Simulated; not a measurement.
# What PBE and r²SCAN cost for NaZr2PdF11

The system is a crystal of composition NaZr2PdF11. A run at the r²SCAN level (15 atoms, 6×6×5 k mesh) took 3.3 min, on 1 thread of an Intel Xeon Platinum 8259CL (Cascade Lake). Every run below took under five minutes.

Cell: 15 atoms, space group C2/m, edges of 5.860, 5.860 and 7.966 Å, angles of 110.5°, 110.5° and 73.1°, 15.70 Å³ per atom. Single points with forces, stress, populations and field gradients, computed with an electronic-structure code. Settings: a 6×6×5 k mesh; no spin polarisation. Hardware for each run: 1 thread of an Intel Xeon Platinum 8259CL (Cascade Lake).

| Method | Basis | Gap (eV) | Pressure (GPa) | Largest force (eV/Å) | Wall time | Notes |
| --- | --- | --- | --- | --- | --- | --- |
| PBE | PAW, 420 eV | 0.02 | −1.6 | 0.459 | 83 s |  |
| r²SCAN | PAW, 500 eV | 0.02 | −4.5 | 0.589 | 3.3 min | also fields on a grid |

No ratio is drawn from the two times, since the runs differ in settings.

The r²SCAN run was launched with `dft run input.yaml --threads 1 --pin off --max-ram 2560MiB --backend cpu --events-out ev --progress --plain --runs-dir out`.

Times are wall-clock times, each measured once on a shared host, where other jobs can slow it. The program was a development build of December 2026, and later builds may differ in speed. Gaps are read on the k mesh, which can miss the band edges. Results belong to these settings; their convergence is not shown here.
